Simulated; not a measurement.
# The cost of calculations on GaBH4

GaBH4 (SMILES [BH2][GaH2]) has 6 atoms, and is taken here as neutral and with spin multiplicity 1. A run at the CCSD(T)/def2-TZVPP level (135 basis functions) took 11 s, on 2 threads of an Arm Neoverse V1.

Neighbour distances: Ga–B 2.06 Å, Ga–H 1.58 Å, B–H 1.20 Å. Single points, run with an electronic-structure code. Hardware for each run: 2 threads of an Arm Neoverse V1.

| Method | Basis | Energy (hartree) | Correlation energy (hartree) | HOMO–LUMO gap (eV) | Dipole (D) | Wall time | Notes |
| --- | --- | --- | --- | --- | --- | --- | --- |
| LDA | def2-TZVPP (135 functions) | −1948.68047 | – | 3.06 | – | 0.70 s |  |
| revPBE-D4 | def2-TZVPP (135 functions) | −1951.90763 | – | 3.31 | – | 1.1 s |  |
| B97M-V | def2-TZVPP (135 functions) | −1951.69275 | – | 3.81 | – | 4.4 s |  |
| r²SCAN-D4 | def2-TZVPP (135 functions) | −1952.01382 | – | 3.86 | 0.50 | 2.6 s | also forces |
| HSE06-D4 | def2-TZVPP (135 functions) | −1951.74878 | – | 4.60 | – | 1.6 s |  |
| LC-ωPBE | def2-TZVPP (135 functions) | −1951.77721 | – | 10.40 | – | 1.4 s |  |
| PBE0-D4 | def2-TZVPP (135 functions) | −1951.75223 | – | 5.38 | – | 1.4 s |  |
| B2PLYP | def2-TZVPP (135 functions) | −1951.64880 | – | – | – | 2.3 s | 10 frozen orbitals |
| MP2 | def2-QZVPP (266 functions) | −1950.84174 | −0.59008 | – | – | 7.0 s | 10 frozen orbitals |
| RPA@PBE | def2-TZVPP (135 functions) | −1950.76739 | −0.59819 | – | – | 2.0 s | 10 frozen orbitals |
| CCSD(T) | def2-TZVPP (135 functions) | −1950.58361 | −0.37398 | – | – | 11 s | 10 frozen orbitals |

On like hardware and at like settings, B2PLYP/def2-TZVPP took about 2.1 times as long as revPBE-D4/def2-TZVPP, RPA@PBE/def2-TZVPP about 1.8 times and CCSD(T)/def2-TZVPP about 10 times. No ratio to revPBE-D4/def2-TZVPP is drawn for r²SCAN-D4/def2-TZVPP or MP2/def2-QZVPP, since the runs differ in settings.

The CCSD(T)/def2-TZVPP run was launched with `dft run in.yaml --threads 2 --pin off --events-out ev --progress --plain --max-ram 4352MiB`.

Times are wall-clock times, each measured once on a host shared with other jobs, which makes it rough. The times of the program are those of a development build of December 2026. Unless noted, its times include a search for a lower state from other starts. The results hold for the settings shown, and need not be converged.
